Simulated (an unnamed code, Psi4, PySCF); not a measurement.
# NHO2: results and run times by method

NHO2 (SMILES O=NO) has 4 atoms, and is taken here as neutral and with spin multiplicity 1. A run at the CCSD(T)/def2-TZVP level (99 basis functions) finished in 21 s in the unnamed code, on 1 thread of an Arm Neoverse V1.

Neighbour distances: N–O 1.16 to 1.40 Å, O–H 0.97 Å. Single points, run with the unnamed code. Each one ran with 1 thread of an Arm Neoverse V1.

| Method | Basis | Energy (hartree) | Correlation energy (hartree) | HOMO–LUMO gap (eV) | Wall time | Notes |
| --- | --- | --- | --- | --- | --- | --- |
| PBE | def2-TZVP (99 functions) | −205.59871 | – | 3.14 | 3.6 s |  |
| revPBE | def2-TZVP (99 functions) | −205.75143 | – | 3.17 | 3.6 s |  |
| r²SCAN | def2-TZVP (99 functions) | −205.69852 | – | 3.58 | 6.9 s |  |
| HF | def2-TZVP (99 functions) | −204.73275 | – | 15.16 | 2.2 s |  |
| B3LYP | def2-TZVP (99 functions) | −205.79538 | – | 5.46 | 4.2 s |  |
| HSE06 | def2-TZVP (99 functions) | −205.56855 | – | 5.22 | 4.5 s |  |
| PBE0 | def2-TZVP (99 functions) | −205.57722 | – | 6.02 | 4.2 s |  |
| B2PLYP | def2-TZVP (99 functions) | −205.66203 | – | – | 5.7 s | 3 frozen orbitals |
| MP2 | def2-TZVP (99 functions) | −205.40504 | −0.67228 | – | 2.7 s | 3 frozen orbitals |
| RPA@PBE | def2-TZVP (99 functions) | −205.70407 | −1.01691 | – | 7.2 s | 3 frozen orbitals |
| CCSD(T) | def2-TZVP (99 functions) | −205.43618 | −0.70343 | – | 21 s | 3 frozen orbitals |
| CCSDT | STO-3G (16 functions) | −202.09846 | −0.19345 | – | 0.20 s | 3 frozen orbitals |
| CCSDT(Q) | STO-3G (16 functions) | −202.09910 | −0.19410 | – | 0.24 s | 3 frozen orbitals |
| CCSDTQ | STO-3G (16 functions) | −202.09906 | −0.19406 | – | 4.2 s | 3 frozen orbitals |
| full CI | STO-3G (16 functions) | −202.09908 | – | – | 1.8 s | 3 frozen orbitals |

With matching settings and hardware, B2PLYP/def2-TZVP took about 1.6 times as long as PBE/def2-TZVP, MP2/def2-TZVP about 0.75 times and RPA@PBE/def2-TZVP about 2.0 times. A ratio under one can come from fewer iterations or a quieter host. No ratio to PBE/def2-TZVP is drawn for some of the others, since the runs differ in settings. MP2/def2-TZVP gives 96 % of the correlation energy of CCSD(T)/def2-TZVP.

Neighbour distances at the start: N–O 1.17 to 1.36 Å, O–H 0.98 Å. Geometry optimisations, run with the unnamed code.

| Method | Basis | Energy (hartree) | Correlation energy (hartree) | Dipole (D) | Wall time | Hardware | Notes |
| --- | --- | --- | --- | --- | --- | --- | --- |
| PBE-D4 | def2-TZVPP (107 functions) | −205.60238 | – | 1.50 | 24 s | 2 threads, AMD EPYC (Zen 3) |  |
| r²SCAN-D4 | def2-TZVPP (107 functions) | −205.70009 | – | 1.53 | 22 s | 2 threads, AMD EPYC (Zen 3) |  |
| B3LYP-D4 | def2-TZVPP (107 functions) | −205.79857 | – | 1.53 | 14 s | 2 threads, AMD EPYC (Zen 3) |  |
| B2PLYP | def2-TZVPP (107 functions) | −205.66469 | – | – | 48 s | 2 threads, AMD EPYC (Zen 3) | 3 frozen orbitals |
| MP2 | def2-TZVPP (107 functions) | −205.41025 | −0.67891 | – | 44 s | 2 threads, AMD EPYC (Zen 3) | 3 frozen orbitals |
| CCSD(T) | cc-pV(T+d)Z | −205.43376 | −0.71240 | – | 93 s | 4 threads, Intel Xeon Platinum 8488C (Sapphire Rapids) | 3 frozen orbitals |

No ratio to PBE-D4/def2-TZVPP is drawn for the higher levels, because of different hardware or settings or possibly different numbers of steps.

Neighbour distances: N–O 1.16 to 1.40 Å, O–H 0.97 Å. Single points, run with Psi4 1.11. Settings: def2-TZVP (99 functions).

| Method | Energy (hartree) | Correlation energy (hartree) | HOMO–LUMO gap (eV) | Dipole (D) | Notes |
| --- | --- | --- | --- | --- | --- |
| PBE | −205.59871 | – | 3.14 | 2.13 | also forces |
| r²SCAN | −205.69852 | – | 3.59 | 2.19 | also forces |
| HF | −204.73275 | – | 15.16 | 2.40 | also forces |
| ωB97M-V | −205.74099 | – | 11.02 | 2.20 |  |
| DSD-PBEP86 | −205.48898 | – | – | – | 3 frozen orbitals; density fitting for correlation |
| MP2 | −205.40504 | −0.67228 | – | – | 3 frozen orbitals |
| MP3 | −205.39578 | −0.66302 | – | – | 3 frozen orbitals |
| CCSD | −205.40498 | −0.67223 | – | – | 3 frozen orbitals |

MP2 gives 100 % of the correlation energy of CCSD.

The geometry is the same as just above. Single points, computed with PySCF 2.14.0. Settings: STO-3G (16 functions).

| Method | Energy (hartree) | Correlation energy (hartree) | HOMO–LUMO gap (eV) | Dipole (D) | Notes |
| --- | --- | --- | --- | --- | --- |
| PBE | −202.68095 | – | 2.76 | 1.76 |  |
| r²SCAN | −202.82136 | – | 3.19 | 1.79 |  |
| HF | −201.90500 | – | 15.53 | 1.62 |  |
| B3LYP | −202.86361 | – | 5.15 | 1.72 |  |
| B2PLYP | −202.61032 | – | – | – | 3 frozen orbitals |
| MP2 | −202.06275 | −0.15774 | – | – | 3 frozen orbitals |
| CISD | −202.07987 | −0.17487 | – | – | 3 frozen orbitals |
| CCSD(T) | −202.09671 | −0.19171 | – | – | 3 frozen orbitals |
| CCSDTQ | −202.09906 | −0.19406 | – | – | 3 frozen orbitals |

No ratio to PBE is drawn for the higher levels, because of a very short run. CCSDTQ lies 2.35 millihartree below CCSD(T).

The CCSD(T)/def2-TZVP run was launched with `dft run input.yaml --threads 1 --pin off --max-ram 3480MiB --events-out events.jsonl --progress --plain --runs-dir runs`.

Times are wall-clock times, each measured once on a host shared with other jobs, which makes it rough. The times of the unnamed code are those of a development build of December 2026. Unless noted, its times include a search for a lower state from other starts. The results hold for the settings shown, and need not be converged.
